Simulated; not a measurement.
How long does r²SCAN take for AlGeSbH3F?

AlGeSbH3F has 7 atoms, and is taken here as neutral and with spin multiplicity 3, which need not be its ground state. A run at the r²SCAN-D4/def2-SVP level (105 basis functions) needed 3.6 s, on 2 threads of an Intel Xeon Platinum 8375C (Ice Lake).

Neighbour distances: Ge–Sb 2.62 Å, Al–Ge 2.75 Å, Al–F 1.70 Å, Al–H 1.54 to 1.79 Å. Single points, run with an electronic-structure code. Settings: unrestricted. Each run used 2 threads of an Intel Xeon Platinum 8375C (Ice Lake).

Method     Basis                     Energy (hartree)  Wall time  Notes
r²SCAN-D4  def2-SVP (105 functions)  −2660.94764       3.6 s      no search from other starts; core potential
HF         STO-3G (62 functions)     −8641.87246       4.2 s

No ratio is drawn from the two times, since the runs differ in settings.

The r²SCAN-D4/def2-SVP run was launched with:
    dft run input.yaml --threads 2 --pin off --max-ram 4350MiB --events-out events.jsonl --progress --plain --runs-dir runs

Times are wall-clock times, each measured once on a host shared with other jobs, which makes it rough. The times of the program are those of a development build of December 2026. Unless noted, its times include a search for a lower state from other starts. The results hold for the settings shown, and need not be converged.
